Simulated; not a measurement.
# PdCu: results and run times by method

The system is a crystal of composition PdCu. A relaxation of cell and atoms at the r²SCAN level (8 atoms, 6×4×4 k mesh) finished in 2.3 min, on 4 threads of an Arm Neoverse V1.

Starting cell: 8 atoms, space group C2/m, edges of 4.590, 4.590 and 5.300 Å, angles of 90°, 106.8° and 99.6°, 13.16 Å³ per atom. Relaxations of cell and atoms, run with an electronic-structure code. Settings: a 6×4×4 k mesh; no spin polarisation. Hardware for each run: 4 threads of an Arm Neoverse V1.

| Method | Basis | Relaxed volume (Å³/atom) | Gap (eV) | Wall time |
| --- | --- | --- | --- | --- |
| PBE | PAW, 420 eV | 13.73 | none | 62 s |
| PBEsol | PAW, 420 eV | 13.00 | none | 69 s |
| r²SCAN | PAW, 500 eV | 13.26 | none | 2.3 min |

No ratio to PBE is drawn for r²SCAN, since the runs differ in settings.

The r²SCAN run was launched with `dft run input.yaml --threads 4 --pin off --max-ram 6144MiB --backend cpu --events-out ev --progress --plain --runs-dir out`.

Each time is the wall time of a single run on a host shared with other jobs, which makes it rough. The program was a development build of December 2026, and later builds may differ in speed. Results belong to these settings; their convergence is not shown here.
